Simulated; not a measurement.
The cost of calculations on C5H6BFO

C5H6BFO (SMILES COC1=CB(F)C=C1) has 14 atoms, and is taken here as neutral and with spin multiplicity 1. A run at the CCSD(T)/def2-SVP level (142 basis functions) took 96 s, on 2 threads of an AMD EPYC 7R43 (Zen 3).

Neighbour distances include: C–O 1.33 to 1.42 Å, B–F 1.33 Å, C–C 1.34 to 1.51 Å, B–C 1.55 to 1.60 Å. Single points, run with an electronic-structure code. Each one ran with 2 threads of an AMD EPYC 7R43 (Zen 3).

Method   Basis                       Energy (hartree)  Correlation energy (hartree)  Wall time  Notes
MP2      def2-TZVPP (332 functions)  −393.35801        −1.36300                      23 s       8 frozen orbitals
CCSD(T)  def2-SVP (142 functions)    −392.72604        −1.18588                      96 s       8 frozen orbitals

No cost ratio is given, since the runs differ in settings.

Another geometry was used too. Neighbour distances include: C–O 1.34 to 1.41 Å, B–F 1.32 Å, C–C 1.33 to 1.50 Å, B–C 1.54 to 1.60 Å. Single point, computed with an electronic-structure code. Settings: def2-SVP (142 functions); no search from other starts. r²SCAN-D4 took 3.6 s on 2 threads of an AMD EPYC 7R43 (Zen 3). Result: energy −393.55674 hartree, HOMO–LUMO gap 2.12 eV.

The CCSD(T)/def2-SVP run was launched with:
    dft run input.yaml --threads 2 --pin off --max-ram 5220MiB --events-out events.jsonl --progress --plain --runs-dir runs

Each time is the wall time of a single run on a host shared with other jobs, which makes it rough. The times of the program are those of a development build of December 2026. Unless noted, its times include a search for a lower state from other starts. The results hold for the settings shown, and need not be converged.
